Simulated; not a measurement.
# The cost of calculations on C2H6FNS

C2H6FNS (SMILES CSC(N)F) has 11 atoms, and is taken here as neutral and with spin multiplicity 1. A run at the CCSD(T)/def2-TZVPP level (250 basis functions) finished in 81 s, on 4 threads of an Intel Xeon Platinum 8488C (Sapphire Rapids). Every run below took under five minutes.

Neighbour distances include: C–S 1.80 Å, C–F 1.41 Å, C–N 1.40 Å, N–H 1.01 Å. Single points, run with an electronic-structure code. Each run used 4 threads of an Intel Xeon Platinum 8488C (Sapphire Rapids).

| Method | Basis | Energy (hartree) | Correlation energy (hartree) | HOMO–LUMO gap (eV) | Dipole (D) | Wall time | Notes |
| --- | --- | --- | --- | --- | --- | --- | --- |
| PBE-D4 | def2-TZVPP (250 functions) | −632.29218 | – | 5.09 | 0.87 | 1.6 s | also forces |
| r²SCAN-D4 | def2-TZVPP (250 functions) | −632.57727 | – | 5.71 | 0.91 | 2.7 s | also forces |
| PBE0-D4 | def2-TZVPP (250 functions) | −632.33640 | – | 7.31 | – | 2.0 s |  |
| ωB97M-V | def2-TZVPP (250 functions) | −632.61249 | – | 11.28 | 0.84 | 6.5 s | also forces |
| ωB97X-V | def2-TZVPP (250 functions) | −632.58986 | – | 11.79 | – | 4.5 s |  |
| B2PLYP | def2-TZVPP (250 functions) | −632.42325 | – | – | – | 3.9 s | 9 frozen orbitals |
| MP2 | def2-QZVPP (478 functions) | −631.83925 | −1.06442 | – | – | 17 s | 9 frozen orbitals |
| CCSD(T) | def2-TZVPP (250 functions) | −631.81962 | −1.06681 | – | – | 81 s | 9 frozen orbitals |

On like hardware and at like settings, r²SCAN-D4/def2-TZVPP took about 1.6 times as long as PBE-D4/def2-TZVPP, and ωB97M-V/def2-TZVPP about 3.9 times. No ratio to PBE-D4/def2-TZVPP is drawn for the other higher levels, since the runs differ in settings.

Neighbour distances at the start include: C–S 1.77 to 1.78 Å, C–F 1.34 Å, C–N 1.49 Å, N–H 1.02 to 1.06 Å. Geometry optimisations, computed with an electronic-structure code.

| Method | Basis | Energy (hartree) | Dipole (D) | Wall time | Hardware |
| --- | --- | --- | --- | --- | --- |
| PBE-D4 | def2-SVP (104 functions) | −631.87071 | 1.01 | 7.0 s | 4 threads, Intel Xeon Platinum 8488C (Sapphire Rapids) |
| r²SCAN-D4 | def2-SVP (104 functions) | −632.15500 | 1.05 | 32 s | 2 threads, Intel Xeon Platinum 8488C (Sapphire Rapids) |
| PBE0-D4 | 6-31G* (91 functions) | −632.19552 | 1.32 | 52 s | 1 thread, Arm Neoverse V2 |

No ratio to PBE-D4/def2-SVP is drawn for r²SCAN-D4/def2-SVP or PBE0-D4/6-31G*, since the runs differ in hardware and settings.

The CCSD(T)/def2-TZVPP run was launched with `dft run in.yaml --threads 4 --pin off --events-out ev --progress --plain --max-ram 10444MiB`.

Each time is the wall time of a single run on a host shared with other jobs, which makes it rough. The times of the program are those of a development build of December 2026. Unless noted, its times include a search for a lower state from other starts. The results hold for the settings shown, and need not be converged.
